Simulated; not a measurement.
# CaMg6V at 2 levels of theory: results, times and hardware

The system is a crystal of composition CaMg6V. A run at the r²SCAN level (8 atoms, 4×4×4 k mesh) took 4.8 min, on 1 thread of an Arm Neoverse N1. Every run below took under five minutes.

Cell: 8 atoms, space group Amm2, edges of 5.224, 6.477 and 6.477 Å, angles of 60.5°, 90° and 90°, 23.83 Å³ per atom. Single points with forces and stress, computed with an electronic-structure code. Settings: spin-polarised.
- PBE (plane waves to 420 eV with PAW; 5×5×5 mesh): 17 s on 4 threads of an Arm Neoverse V1; no gap, pressure 0.0 GPa, largest force 0.049 eV/Å, net moment 3.75 μB
- r²SCAN (plane waves to 500 eV with PAW; 4×4×4 mesh; also populations): 4.8 min on 1 thread of an Arm Neoverse N1; no gap, pressure −0.2 GPa, largest force 0.089 eV/Å, net moment 3.74 μB

No ratio is drawn from the two times, since the runs differ in hardware and settings.

The r²SCAN run was launched with `dft run input.yaml --threads 1 --pin off --max-ram 2560MiB --backend cpu --events-out ev --progress --plain --runs-dir out`.

Times are wall-clock times, each measured once on a shared host, where other jobs can slow it. The times of the program are those of a development build of December 2026. With spin, its times can include a search for a lower state. Some runs may not have reached the lowest state. The results hold for the settings shown, and need not be converged.
